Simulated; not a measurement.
# What HF and r²SCAN cost for SnSi2H5OF

SnSi2H5OF (SMILES F[SiH2][SiH]=[O+][SnH2-]) has 10 atoms, and is taken here as neutral and with spin multiplicity 1. A run at the r²SCAN-D4/def2-SVP level (115 basis functions) needed 2.8 s, on 2 threads of an Intel Xeon Platinum 8259CL (Cascade Lake).

Neighbour distances include: Sn–O 2.47 Å, Si–Si 2.30 Å, Si–F 1.62 Å, Si–O 1.53 Å. Single points, computed with an electronic-structure code. Hardware for each run: 2 threads of an Intel Xeon Platinum 8259CL (Cascade Lake).
- r²SCAN-D4 (def2-SVP, 115 functions; no search from other starts; core potential): 2.8 s; energy −970.99954 hartree, HOMO–LUMO gap 2.55 eV
- HF (STO-3G, 60 functions): 0.97 s; energy −6709.18065 hartree

No ratio is drawn from the two times, since the runs differ in settings.

The r²SCAN-D4/def2-SVP run was launched with `dft run input.yaml --threads 2 --pin off --max-ram 4350MiB --events-out events.jsonl --progress --plain --runs-dir runs`.

Each time is the wall time of a single run on a shared host, where other jobs can slow it. The times of the program are those of a development build of December 2026. Unless noted, its times include a search for a lower state from other starts. The results hold for the settings shown, and need not be converged.
